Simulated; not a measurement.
# C5H6 at 11 levels of theory: results, times and hardware

C5H6 (SMILES CC1=CC=C1) has 11 atoms, and is taken here as neutral and with spin multiplicity 1. A run at the CCSD(T)/def2-TZVPP level (239 basis functions) took 13 min, on 2 threads of an Arm Neoverse V1.

Neighbour distances: C–C 1.33 to 1.57 Å, C–H 1.08 to 1.10 Å. Single points, computed with an electronic-structure code. Each one ran with 2 threads of an Arm Neoverse V1.

| Method | Basis | Energy (hartree) | Correlation energy (hartree) | HOMO–LUMO gap (eV) | Dipole (D) | Wall time | Notes |
| --- | --- | --- | --- | --- | --- | --- | --- |
| BLYP-D4 | def2-TZVPP (239 functions) | −193.99946 | – | 1.95 | – | 3.3 s |  |
| revPBE-D4 | def2-TZVPP (239 functions) | −194.04794 | – | 1.97 | – | 3.4 s |  |
| B97M-V | def2-TZVPP (239 functions) | −194.07919 | – | 2.27 | – | 15 s |  |
| r²SCAN-D4 | def2-TZVPP (239 functions) | −193.94914 | – | 2.17 | 0.59 | 7.5 s | also forces |
| BHLYP-D4 | def2-TZVPP (239 functions) | −193.95327 | – | 5.94 | – | 4.1 s |  |
| HSE06-D4 | def2-TZVPP (239 functions) | −193.82638 | – | 3.18 | – | 4.3 s |  |
| PBE0-D4 | def2-TZVPP (239 functions) | −193.83847 | – | 3.97 | – | 4.1 s |  |
| B2PLYP | def2-TZVPP (239 functions) | −193.89226 | – | – | – | 9.0 s | 5 frozen orbitals |
| MP2 | def2-QZVPP (465 functions) | −193.62235 | −0.85459 | – | – | 43 s | 5 frozen orbitals |
| RPA@PBE | def2-TZVPP (239 functions) | −194.02949 | −1.31524 | – | – | 8.5 s | 5 frozen orbitals |
| CCSD(T) | def2-TZVPP (239 functions) | −193.64126 | −0.88213 | – | – | 13 min | 5 frozen orbitals |

At the same numerical settings on the same kind of machine, B2PLYP/def2-TZVPP took about 2.7 times as long as BLYP-D4/def2-TZVPP, RPA@PBE/def2-TZVPP about 2.6 times and CCSD(T)/def2-TZVPP about 230 times. No ratio to BLYP-D4/def2-TZVPP is drawn for r²SCAN-D4/def2-TZVPP or MP2/def2-QZVPP, since the runs differ in settings.

The CCSD(T)/def2-TZVPP run was launched with `dft run in.yaml --threads 2 --pin off --events-out ev --progress --plain --max-ram 4352MiB`.

Each time is the wall time of a single run on a shared host, where other jobs can slow it. The times of the program are those of a development build of December 2026. Unless noted, its times include a search for a lower state from other starts. Results belong to these settings; their convergence is not shown here.
